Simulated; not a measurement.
# How long does PBE0 take for C4Ti4?

C4Ti4 has 8 atoms, and is taken here with a charge of −1 and with spin multiplicity 2. A run at the PBE0-D4/def2-TZVP level (304 basis functions) finished in 4.9 min, on 4 threads of an Arm Neoverse V1. Every run below took under ten minutes.

Neighbour distances: Ti–Ti 2.51 to 3.62 Å, Ti–C 1.88 to 2.37 Å, C–C 1.40 to 1.46 Å. Single points, computed with an electronic-structure code. Settings: def2-TZVP (304 functions); unrestricted; no search from other starts. Each one ran with 4 threads of an Arm Neoverse V1.
- PBE-D4 (started from an earlier run): 88 s; energy −3549.18568 hartree
- r²SCAN-D4 (started from an earlier run): 3.4 min; energy −3549.99699 hartree
- PBE0-D4: 4.9 min; energy −3549.15804 hartree

No ratio to PBE-D4 is drawn for r²SCAN-D4 or PBE0-D4, because of different settings or a start from an earlier run. The highest filled level lies above zero in at least one run, where the extra charge is then held only by the finite basis. ⟨S²⟩ of the unrestricted determinant reaches 1.79, against 0.75 for a pure spin state.

The PBE0-D4 run was launched with `dft run in.yaml --threads 4 --pin off --events-out ev --progress --plain --max-ram 6963MiB`.

Each time is the wall time of a single run on a host shared with other jobs, which makes it rough. The times of the program are those of a development build of December 2026. The results hold for the settings shown, and need not be converged.
